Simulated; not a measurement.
# CH3BrF2 at 11 levels of theory: results, times and hardware

CH3BrF2 (SMILES Br.FCF) has 7 atoms, and is taken here as neutral and with spin multiplicity 1. A run at the CCSD(T)/def2-TZVPPD level (225 basis functions) needed 2.9 min, on 4 threads of an AMD EPYC 7R43 (Zen 3). Every run below took under ten minutes.

Neighbour distances: C–F 1.35 to 1.36 Å, Br–H 1.42 Å, C–H 1.09 Å. No bond of normal length joins HBr and CH2F2, which come within 2.20 Å. Single points, run with an electronic-structure code. Each run used 4 threads of an AMD EPYC 7R43 (Zen 3).

| Method | Basis | Energy (hartree) | Correlation energy (hartree) | HOMO–LUMO gap (eV) | Wall time | Notes |
| --- | --- | --- | --- | --- | --- | --- |
| PBE-D4 | def2-TZVPPD (225 functions) | −2813.22956 | – | – | 2.7 s |  |
| revPBE-D4 | def2-TZVPPD (225 functions) | −2813.56595 | – | – | 2.1 s |  |
| B97M-V | def2-TZVPPD (225 functions) | −2813.31889 | – | – | 9.5 s |  |
| r²SCAN-D4 | def2-TZVPPD (225 functions) | −2813.73373 | – | – | 4.0 s |  |
| HF | STO-3G (36 functions) | −2779.85453 | – | – | 0.20 s |  |
| B3LYP-D4 | def2-TZVPPD (225 functions) | −2813.89532 | – | – | 3.8 s |  |
| PBE0-D4 | def2-TZVPPD (225 functions) | −2813.32172 | – | 8.54 | 4.1 s |  |
| ωB97M-V | def2-TZVPPD (225 functions) | −2813.63876 | – | – | 7.0 s |  |
| B2PLYP | def2-TZVPPD (225 functions) | −2813.33309 | – | – | 6.5 s | 12 frozen orbitals |
| MP2 | def2-QZVPPD (392 functions) | −2812.41226 | −1.34071 | – | 19 s | 12 frozen orbitals |
| CCSD(T) | def2-TZVPPD (225 functions) | −2812.03121 | −1.01844 | – | 2.9 min | 12 frozen orbitals |

At the same numerical settings on the same kind of machine, ωB97M-V/def2-TZVPPD took about 2.6 times as long as PBE-D4/def2-TZVPPD, B2PLYP/def2-TZVPPD about 2.4 times and CCSD(T)/def2-TZVPPD about 63 times. No ratio to PBE-D4/def2-TZVPPD is drawn for MP2/def2-QZVPPD, since the runs differ in settings.

Neighbour distances at the start: C–F 1.36 to 1.38 Å, Br–H 1.44 Å, C–H 1.11 Å. No bond of normal length joins HBr and CH2F2, which come within 2.13 Å. Geometry optimisations, computed with an electronic-structure code. Settings: def2-SVPD (131 functions). Each run used 1 thread of an Arm Neoverse V2.

| Method | Energy (hartree) | Correlation energy (hartree) | Dipole (D) | Wall time |
| --- | --- | --- | --- | --- |
| PBE-D4 | −2812.64920 | – | 2.01 | 1.9 min |
| PBE0-D4 | −2812.73925 | – | 1.95 | 3.7 min |
| MP2 | −2811.20349 | −0.78738 | – | 5.0 min |

No ratio to PBE-D4 is drawn for PBE0-D4 or MP2, because of possibly different numbers of steps.

The CCSD(T)/def2-TZVPPD run was launched with `dft run in.yaml --threads 4 --pin off --events-out ev --progress --plain --max-ram 9574MiB`.

Times are wall-clock times, each measured once on a shared host, where other jobs can slow it. The times of the program are those of a development build of December 2026. Unless noted, its times include a search for a lower state from other starts. The results hold for the settings shown, and need not be converged.
